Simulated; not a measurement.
C2H8O2Si at 8 levels of theory: results, times and hardware

C2H8O2Si (SMILES OCOC[SiH3]) has 13 atoms, and is taken here as neutral and with spin multiplicity 1. A run at the CCSD(T)/def2-TZVPP level (278 basis functions) needed 5.3 min, on 4 threads of an Arm Neoverse V1.

Neighbour distances include: Si–C 1.90 Å, C–O 1.39 to 1.43 Å, Si–H 1.49 Å, O–H 0.96 Å. Single points, computed with an electronic-structure code. Each one ran with 4 threads of an Arm Neoverse V1.

Method     Basis                       Energy (hartree)  Correlation energy (hartree)  HOMO–LUMO gap (eV)  Dipole (D)  Wall time  Notes
PBE-D4     def2-TZVPP (278 functions)  −520.62802        –                             5.93                0.89        3.3 s      also forces
r²SCAN-D4  def2-TZVPP (278 functions)  −520.89359        –                             6.70                0.86        6.5 s      also forces
B3LYP-D4   def2-TZVPP (278 functions)  −521.08746        –                             7.72                0.77        6.0 s      also forces
PBE0-D4    def2-TZVPP (278 functions)  −520.66889        –                             8.20                –           3.9 s
ωB97X-V    def2-TZVPP (278 functions)  −520.92669        –                             12.51               –           10 s
B2PLYP     def2-TZVPP (278 functions)  −520.74752        –                             –                   –           7.0 s      9 frozen orbitals
MP2        def2-QZVPP (538 functions)  −520.17376        −1.02232                      –                   –           45 s       9 frozen orbitals
CCSD(T)    def2-TZVPP (278 functions)  −520.16697        −1.03545                      –                   –           5.3 min    9 frozen orbitals

On like hardware and at like settings, r²SCAN-D4/def2-TZVPP took about 2.0 times as long as PBE-D4/def2-TZVPP, and B3LYP-D4/def2-TZVPP about 1.8 times. No ratio to PBE-D4/def2-TZVPP is drawn for the other higher levels, since the runs differ in settings.

The CCSD(T)/def2-TZVPP run was launched with:
    dft run in.yaml --threads 4 --pin off --events-out ev --progress --plain --max-ram 10444MiB

Each time is the wall time of a single run on a host shared with other jobs, which makes it rough. The times of the program are those of a development build of December 2026. Unless noted, its times include a search for a lower state from other starts. The results hold for the settings shown, and need not be converged.
